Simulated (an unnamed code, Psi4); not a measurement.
# What CCSD(T) cost for C2H6OSi

C2H6OSi (SMILES CC[Si]O) has 10 atoms, and is taken here as neutral and with spin multiplicity 1. A run at the CCSD(T)/def2-TZVPP level (219 basis functions) took 47 s in the unnamed code, on 4 threads of an Arm Neoverse V2.

Neighbour distances include: Si–O 1.65 Å, Si–C 1.91 Å, C–C 1.52 Å, O–H 0.96 Å. Single points, computed with the unnamed code. Each one ran with 4 threads of an Arm Neoverse V2.

| Method | Basis | Energy (hartree) | Correlation energy (hartree) | HOMO–LUMO gap (eV) | Dipole (D) | Wall time | Notes |
| --- | --- | --- | --- | --- | --- | --- | --- |
| LDA | def2-TZVPP (219 functions) | −442.16385 | – | 2.73 | – | 0.90 s |  |
| revPBE-D4 | def2-TZVPP (219 functions) | −444.53062 | – | 2.84 | – | 1.4 s |  |
| B97M-V | def2-TZVPP (219 functions) | −444.52344 | – | 3.25 | – | 5.5 s |  |
| r²SCAN-D4 | def2-TZVPP (219 functions) | −444.50229 | – | 3.12 | 2.59 | 3.2 s | also forces |
| CAM-B3LYP-D4 | def2-TZVPP (219 functions) | −444.56045 | – | 7.12 | – | 1.9 s |  |
| HSE06-D4 | def2-TZVPP (219 functions) | −444.30589 | – | 3.94 | – | 1.9 s |  |
| PBE0-D4 | def2-TZVPP (219 functions) | −444.32125 | – | 4.72 | – | 1.7 s |  |
| PBE-QIDH | def2-TZVPP (219 functions) | −444.20765 | – | – | – | 3.6 s | 8 frozen orbitals |
| MP2 | def2-QZVPP (421 functions) | −443.86764 | −0.74878 | – | – | 14 s | 8 frozen orbitals |
| RPA@PBE | def2-TZVPP (219 functions) | −444.21898 | −1.16224 | – | – | 3.7 s | 8 frozen orbitals |
| CCSD(T) | def2-TZVPP (219 functions) | −443.86917 | −0.76669 | – | – | 47 s | 8 frozen orbitals |

On like hardware and at like settings, PBE-QIDH/def2-TZVPP took about 2.5 times as long as revPBE-D4/def2-TZVPP, RPA@PBE/def2-TZVPP about 2.6 times and CCSD(T)/def2-TZVPP about 32 times. No ratio to revPBE-D4/def2-TZVPP is drawn for r²SCAN-D4/def2-TZVPP or MP2/def2-QZVPP, since the runs differ in settings.

Neighbour distances include: Si–O 1.65 Å, Si–C 1.91 Å, C–C 1.52 Å, O–H 0.96 Å. Single points, computed with Psi4 1.11. Settings: density fitting. Each one ran with 2 threads of an Intel Xeon 6975P-C (Granite Rapids).

| Method | Basis | Energy (hartree) | Correlation energy (hartree) | HOMO–LUMO gap (eV) | Dipole (D) | Notes |
| --- | --- | --- | --- | --- | --- | --- |
| PBE-D4 | def2-TZVPP (219 functions) | −444.28310 | – | 2.81 | 2.49 |  |
| r²SCAN-D4 | def2-TZVPP (219 functions) | −444.50237 | – | 3.12 | 2.59 |  |
| ωB97M-V | def2-TZVPP (219 functions) | −444.53235 | – | 8.82 | 2.36 |  |
| MP2 | def2-QZVPP (421 functions) | −443.86735 | −0.74857 | – | – | 8 frozen orbitals; density fitting for correlation |
| CCSD(T) | def2-TZVPP (219 functions) | −443.86967 | −0.76726 | – | – | 8 frozen orbitals; density fitting for correlation |

No ratio to PBE-D4/def2-TZVPP is drawn for the higher levels, since the runs differ in settings.

The CCSD(T)/def2-TZVPP (unnamed code) run was launched with `dft run in.yaml --threads 4 --pin off --events-out ev --progress --plain --max-ram 10444MiB`.

Each time is the wall time of a single run on a shared host, where other jobs can slow it. The times of the unnamed code are those of a development build of December 2026. Unless noted, its times include a search for a lower state from other starts. The results hold for the settings shown, and need not be converged.
